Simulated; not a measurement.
# C5H12S at 2 levels of theory: results, times and hardware

C5H12S (SMILES CCCSCC) has 18 atoms, and is taken here as neutral and with spin multiplicity 3, which need not be its ground state. A run at the B3LYP/6-31G* level (118 basis functions) took 53 s, on 1 thread of an Arm Neoverse V1. Every run below took under a minute.

Neighbour distances: C–S 1.80 to 1.81 Å, C–C 1.52 Å, C–H 1.09 Å. Single points, computed with an electronic-structure code. Settings: unrestricted. Each run used 1 thread of an Arm Neoverse V1.

| Method | Basis | Energy (hartree) | Wall time |
| --- | --- | --- | --- |
| HF | 3-21G (82 functions) | −590.57187 | 15 s |
| B3LYP | 6-31G* (118 functions) | −595.75204 | 53 s |

No cost ratio is given, since the runs differ in settings.

The B3LYP/6-31G* run was launched with `dft run in.yaml --threads 1 --pin off --max-ram 3480MiB --events-out events.jsonl --progress --plain --runs-dir runs`.

Each time is the wall time of a single run on a host shared with other jobs, which makes it rough. The times of the program are those of a development build of December 2026. Unless noted, its times include a search for a lower state from other starts. The results hold for the settings shown, and need not be converged.
